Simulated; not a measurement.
# Timings for SiPNH5: HF and r²SCAN

SiPNH5 (SMILES N=[SiH][PH3]) has 8 atoms, and is taken here as neutral and with spin multiplicity 2. A run at the r²SCAN-D4/def2-SVP level (75 basis functions) needed 6.9 s, on 1 thread of an Intel Xeon at 2.5 GHz (Skylake/Cascade Lake).

Neighbour distances include: Si–P 2.44 Å, Si–N 1.62 Å, P–H 1.39 to 1.44 Å, Si–H 1.47 Å. Single points, run with an electronic-structure code. Settings: unrestricted. Hardware for each run: 1 thread of an Intel Xeon at 2.5 GHz (Skylake/Cascade Lake).
- r²SCAN-D4 (def2-SVP, 75 functions; no search from other starts): 6.9 s; energy −688.17697 hartree
- HF (STO-3G, 28 functions): 1.7 s; energy −678.99289 hartree

No cost ratio is given, since the runs differ in settings. ⟨S²⟩ of the unrestricted determinant reaches 0.99, against 0.75 for a pure spin state.

The r²SCAN-D4/def2-SVP run was launched with `dft run input.yaml --threads 1 --pin off --max-ram 2610MiB --events-out events.jsonl --progress --plain --runs-dir runs`.

Each time is the wall time of a single run on a shared host, where other jobs can slow it. The times of the program are those of a development build of December 2026. Unless noted, its times include a search for a lower state from other starts. The results hold for the settings shown, and need not be converged.
